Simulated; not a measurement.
# BH3 at 2 levels of theory: results, times and hardware

The system is a crystal of composition BH3. A relaxation of cell and atoms at the r²SCAN level (4 atoms, 8×8×8 k mesh) needed 22 s, on 1 thread of a virtual AMD Turin (Zen 5). Every run below took under a minute.

Starting cell: 4 atoms, space group I4/mmm, edges of 4.340 Å, angles of 135.6°, 135.6° and 64.7°, 9.88 Å³ per atom. Relaxations of cell and atoms, computed with an electronic-structure code. Settings: an 8×8×8 k mesh; no spin polarisation.

| Method | Basis | Relaxed volume (Å³/atom) | Gap (eV) | Wall time | Hardware |
| --- | --- | --- | --- | --- | --- |
| PBE | PAW, 420 eV | 3.69 | none | 10 s | 1 thread, Intel Xeon 6975P-C (Granite Rapids) |
| r²SCAN | PAW, 500 eV | 3.64 | none | 22 s | 1 thread, virtual AMD Turin (Zen 5) |

No ratio is drawn from the two times, since the runs differ in hardware and settings.

The r²SCAN run was launched with `dft run input.yaml --threads 1 --pin off --max-ram 3072MiB --backend cpu --events-out ev --progress --plain --runs-dir out`.

Times are wall-clock times, each measured once on a host shared with other jobs, which makes it rough. The program was a development build of December 2026, and later builds may differ in speed. Results belong to these settings; their convergence is not shown here.
